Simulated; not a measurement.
# Timings for B2C63: PBE and r²SCAN

The system is a supercell of composition B2C63. A relaxation of the atoms and part of the cell at the r²SCAN level (65 atoms, 4×4×4 k mesh) needed 22 min, on 8 threads of an Arm Neoverse N1.

Starting cell: 65 atoms, edges of 7.120 Å, angles of 90°, 5.55 Å³ per atom. Relaxation of the atoms and part of the cell, run with an electronic-structure code. Settings: plane waves to 500 eV with PAW; a 4×4×4 k mesh; no spin polarisation. r²SCAN took 22 min on 8 threads of an Arm Neoverse N1. Result: relaxed volume 5.74 Å³/atom, gap 2.32 eV.

Another structure of this composition, at the start: 65 atoms, edges of 7.146 Å, angles of 90°, 5.61 Å³ per atom. Relaxation of the atoms and part of the cell, run with an electronic-structure code. Settings: plane waves to 420 eV with PAW; a 4×4×4 k mesh; no spin polarisation. PBE took 16 min on 8 threads of an Arm Neoverse N1. Result: relaxed volume 5.79 Å³/atom, gap 1.94 eV.

The r²SCAN run was launched with `dft run input.yaml --threads 8 --pin off --max-ram 24576MiB --backend cpu --events-out ev --progress --plain --runs-dir out`.

Each time is the wall time of a single run on a host shared with other jobs, which makes it rough. The program was a development build of December 2026, and later builds may differ in speed. Gaps lie between the cell's highest filled and lowest empty level on the k mesh. Results belong to these settings; their convergence is not shown here.
